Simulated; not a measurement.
# Timings for Mo3Si2: PBE and r²SCAN

The system is a crystal of composition Mo3Si2. A run at the r²SCAN level (10 atoms, 6×6×10 k mesh) needed 71 s, on 1 thread of an Intel Xeon Platinum 8259CL (Cascade Lake). Every run below took under ten minutes.

Cell: 10 atoms, space group P4/mbm, edges of 6.630, 6.630 and 3.286 Å, angles of 90°, 14.44 Å³ per atom. Single points with forces and stress, run with an electronic-structure code. Settings: a 6×6×10 k mesh; no spin polarisation. Hardware for each run: 1 thread of an Intel Xeon Platinum 8259CL (Cascade Lake).

| Method | Basis | Gap (eV) | Pressure (GPa) | Largest force (eV/Å) | Wall time | Notes |
| --- | --- | --- | --- | --- | --- | --- |
| PBE | PAW, 420 eV | none | 0.0 | 0.003 | 4.9 min | also bands on a path, DOS, Bader charges and populations |
| r²SCAN | PAW, 500 eV | none | −3.5 | 0.064 | 71 s |  |

No ratio is drawn from the two times, since the runs differ in settings.

The r²SCAN run was launched with `dft run input.yaml --threads 1 --pin off --max-ram 2560MiB --backend cpu --events-out ev --progress --plain --runs-dir out`.

Times are wall-clock times, each measured once on a shared host, where other jobs can slow it. The program was a development build of December 2026, and later builds may differ in speed. The results hold for the settings shown, and need not be converged.
